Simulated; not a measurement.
# CH3MgS at 6 levels of theory: results, times and hardware

CH3MgS has 6 atoms, and is taken here with a charge of −1 and with spin multiplicity 1. A run at the CCSD(T)/def2-TZVPPD level (174 basis functions) took 36 s, on 2 threads of an Arm Neoverse V2. Every run below took under a minute.

Neighbour distances: Mg–S 2.50 Å, C–S 1.82 Å, C–H 1.09 to 1.10 Å. Single points, run with an electronic-structure code. Settings: def2-TZVPPD (174 functions). Each one ran with 2 threads of an Arm Neoverse V2.
- PBE-D4: 1.7 s; energy −637.91621 hartree
- r²SCAN-D4: 3.1 s; energy −638.17938 hartree
- B3LYP-D4: 2.7 s; energy −638.31623 hartree
- PBE0-D4: 2.4 s; energy −637.97233 hartree, HOMO–LUMO gap 2.77 eV
- ωB97M-V: 9.0 s; energy −638.20132 hartree
- CCSD(T) (7 frozen orbitals): 36 s; energy −637.44294 hartree, correlation energy −0.62692 hartree

On like hardware and at like settings, r²SCAN-D4 took about 1.8 times as long as PBE-D4, ωB97M-V about 5.3 times and CCSD(T) about 21 times. The highest filled level lies above zero in at least one run, where the extra charge is then held only by the finite basis.

The CCSD(T) run was launched with `dft run in.yaml --threads 2 --pin off --events-out ev --progress --plain --max-ram 4352MiB`.

Times are wall-clock times, each measured once on a shared host, where other jobs can slow it. The program was a development build of December 2026, and later builds may differ in speed. Unless noted, its times include a search for a lower state from other starts. The results hold for the settings shown, and need not be converged.
